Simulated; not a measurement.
The cost of calculations on C4H6Be

C4H6Be (SMILES [BeH][C]#CCC) has 11 atoms, and is taken here as neutral and with spin multiplicity 1. A run at the CCSD(T)/def2-SVP level (95 basis functions) needed 3.3 s, on 2 threads of an Intel Xeon 6975P-C (Granite Rapids).

Neighbour distances: C–C 1.22 to 1.54 Å, Be–C 1.62 Å, C–H 1.09 to 1.10 Å, Be–H 1.32 Å. Single points, run with an electronic-structure code. Each run used 2 threads of an Intel Xeon 6975P-C (Granite Rapids).

Method   Basis                       Energy (hartree)  Correlation energy (hartree)  HOMO–LUMO gap (eV)  Dipole (D)  Wall time  Notes
PBE0     def2-TZVPD (224 functions)  −170.55539        –                             6.84                2.28        3.3 s      also forces
MP2      def2-TZVPP (227 functions)  −170.33431        −0.71703                      –                   –           2.3 s      4 frozen orbitals
CCSD(T)  def2-SVP (95 functions)     −170.05948        −0.63078                      –                   –           3.3 s      4 frozen orbitals

No ratio to PBE0/def2-TZVPD is drawn for MP2/def2-TZVPP or CCSD(T)/def2-SVP, since the runs differ in settings.

Another geometry was used too. Neighbour distances: C–C 1.21 to 1.53 Å, Be–C 1.66 Å, C–H 1.09 to 1.10 Å, Be–H 1.28 Å. Single point, run with an electronic-structure code. Settings: def2-SVP (95 functions); no search from other starts. r²SCAN-D4 took 0.68 s on 2 threads of an Intel Xeon 6975P-C (Granite Rapids). Result: energy −170.47920 hartree.

The CCSD(T)/def2-SVP run was launched with:
    dft run input.yaml --threads 2 --pin off --max-ram 4350MiB --events-out events.jsonl --progress --plain --runs-dir runs

Each time is the wall time of a single run on a shared host, where other jobs can slow it. The program was a development build of December 2026, and later builds may differ in speed. Unless noted, its times include a search for a lower state from other starts. Results belong to these settings; their convergence is not shown here.
